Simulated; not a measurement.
# Timings for Si2PN: HF and r²SCAN

Si2PN (SMILES N1=P2=[Si]=[Si]12) has 4 atoms, and is taken here as neutral and with spin multiplicity 1. A run at the r²SCAN-D4/def2-SVP level (68 basis functions) took 2.1 s, on 1 thread of an Arm Neoverse V1.

Neighbour distances: Si–P 2.19 to 2.59 Å, Si–Si 2.36 Å, P–N 1.64 Å, Si–N 1.70 Å. Single points, run with an electronic-structure code. Each run used 1 thread of an Arm Neoverse V1.

| Method | Basis | Energy (hartree) | Wall time | Notes |
| --- | --- | --- | --- | --- |
| r²SCAN-D4 | def2-SVP (68 functions) | −974.57354 | 2.1 s | no search from other starts |
| HF | STO-3G (32 functions) | −961.71665 | 0.32 s |  |

No ratio is drawn from the two times, since the runs differ in settings.

The r²SCAN-D4/def2-SVP run was launched with `dft run input.yaml --threads 1 --pin off --max-ram 2610MiB --events-out events.jsonl --progress --plain --runs-dir runs`.

Times are wall-clock times, each measured once on a shared host, where other jobs can slow it. The program was a development build of December 2026, and later builds may differ in speed. Unless noted, its times include a search for a lower state from other starts. The results hold for the settings shown, and need not be converged.
